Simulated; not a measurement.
What PBE and r²SCAN cost for SrHg

The system is a crystal of composition SrHg. A relaxation of cell and atoms at the r²SCAN level (2 atoms, 14×14×14 k mesh) finished in 58 s, on 1 thread of an Arm Neoverse V1.

Starting cell: 2 atoms, space group Pm-3m, edges of 3.963 Å, angles of 90°, 31.12 Å³ per atom. Relaxations of cell and atoms, computed with an electronic-structure code. Settings: a 14×14×14 k mesh; no spin polarisation. Hardware for each run: 1 thread of an Arm Neoverse V1.

Method      Basis        Relaxed volume (Å³/atom)  Gap (eV)  Wall time  Notes
PBE-D3(BJ)  PAW, 420 eV  30.58                     none      39 s       also fields on a grid
r²SCAN      PAW, 500 eV  31.23                     none      58 s

No ratio is drawn from the two times, since the runs differ in settings.

The r²SCAN run was launched with:
    dft run input.yaml --threads 1 --pin off --max-ram 2560MiB --backend cpu --events-out ev --progress --plain --runs-dir out

Each time is the wall time of a single run on a shared host, where other jobs can slow it. The program was a development build of December 2026, and later builds may differ in speed. The results hold for the settings shown, and need not be converged.
